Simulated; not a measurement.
C4H3NO2 at 3 levels of theory: results, times and hardware

C4H3NO2 (SMILES O=Cc1cnco1) has 10 atoms, and is taken here as neutral and with spin multiplicity 1. A run at the CCSD(T)/def2-SVP level (113 basis functions) took 29 s, on 2 threads of an Intel Xeon at 2.5 GHz (Skylake/Cascade Lake).

Neighbour distances: C–O 1.21 to 1.36 Å, C–N 1.30 to 1.37 Å, C–C 1.37 to 1.46 Å, C–H 1.09 to 1.12 Å. Single points, computed with an electronic-structure code. Each run used 2 threads of an Intel Xeon at 2.5 GHz (Skylake/Cascade Lake).

Method   Basis                       Energy (hartree)  Correlation energy (hartree)  Wall time  Notes
MP2      def2-TZVPP (259 functions)  −358.77049        −1.27058                      21 s       7 frozen orbitals
CCSD(T)  def2-SVP (113 functions)    −358.17754        −1.09490                      29 s       7 frozen orbitals

No ratio is drawn from the two times, since the runs differ in settings.

Another geometry was used too. Neighbour distances: C–O 1.20 to 1.36 Å, C–N 1.30 to 1.35 Å, C–C 1.38 to 1.45 Å, C–H 1.07 to 1.11 Å. Single point, run with an electronic-structure code. Settings: def2-SVP (113 functions); no search from other starts. r²SCAN-D4 took 4.5 s on 2 threads of an Intel Xeon at 2.5 GHz (Skylake/Cascade Lake). Result: energy −358.93919 hartree, HOMO–LUMO gap 3.52 eV.

The CCSD(T)/def2-SVP run was launched with:
    dft run input.yaml --threads 2 --pin off --max-ram 5220MiB --events-out events.jsonl --progress --plain --runs-dir runs

Times are wall-clock times, each measured once on a shared host, where other jobs can slow it. The program was a development build of December 2026, and later builds may differ in speed. Unless noted, its times include a search for a lower state from other starts. Results belong to these settings; their convergence is not shown here.
